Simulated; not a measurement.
# How long does PBE0 take for C3H9O3Sm?

C3H9O3Sm has 16 atoms, and is taken here with a charge of −1 and with spin multiplicity 7, which need not be its ground state. A run at the PBE0-D4/def2-TZVP level (333 basis functions) needed 5.9 min, on 4 threads of an Intel Xeon at 2.5 GHz, building on an earlier run.

Neighbour distances: Sm–O 2.12 Å, C–O 1.38 Å, C–H 1.12 Å. Single points, computed with an electronic-structure code. Settings: def2-TZVP (333 functions); unrestricted; no search from other starts; core potential; started from an earlier run. Hardware for each run: 4 threads of an Intel Xeon at 2.5 GHz.
- PBE-D4: 4.2 min; energy −1003.34062 hartree
- PBE0-D4: 5.9 min; energy −1003.26197 hartree

No ratio is drawn from the two times, because of a start from an earlier run. The highest filled level lies above zero in at least one run, where the extra charge is then held only by the finite basis.

The PBE0-D4 run was launched with `dft run in.yaml --threads 4 --pin off --events-out ev --progress --plain --max-ram 6963MiB`.

Each time is the wall time of a single run on a host shared with other jobs, which makes it rough. The program was a development build of December 2026, and later builds may differ in speed. Results belong to these settings; their convergence is not shown here.
